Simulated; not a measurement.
# Timings for KTaS3: PBE, r²SCAN and more

The system is a crystal of composition KTaS3. A run at the r²SCAN level (10 atoms, 6×6×8 k mesh) finished in 13 min, on 1 thread of an Intel Xeon at 2.5 GHz (Skylake/Cascade Lake).

Cell: 10 atoms, space group P4/mbm, edges of 6.822, 6.822 and 4.894 Å, angles of 90°, 22.78 Å³ per atom. Single points with forces, stress, bands on a path, DOS, Bader charges, populations and fields on a grid, run with an electronic-structure code. Settings: a 6×6×8 k mesh; no spin polarisation. Each run used 1 thread of an Intel Xeon at 2.5 GHz (Skylake/Cascade Lake).
- LDA (plane waves to 420 eV with PAW): 8.5 min; no gap, pressure −5.2 GPa, largest force 0.037 eV/Å
- PBE (plane waves to 420 eV with PAW): 7.9 min; no gap, pressure 0.0 GPa, largest force 0.001 eV/Å
- r²SCAN (plane waves to 500 eV with PAW): 13 min; no gap, pressure −1.3 GPa, largest force 0.009 eV/Å

No ratio to PBE is drawn for r²SCAN, since the runs differ in settings.

The r²SCAN run was launched with `dft run input.yaml --threads 1 --pin off --max-ram 2560MiB --backend cpu --events-out ev --progress --plain --runs-dir out`.

Each time is the wall time of a single run on a shared host, where other jobs can slow it. The times of the program are those of a development build of December 2026. The results hold for the settings shown, and need not be converged.
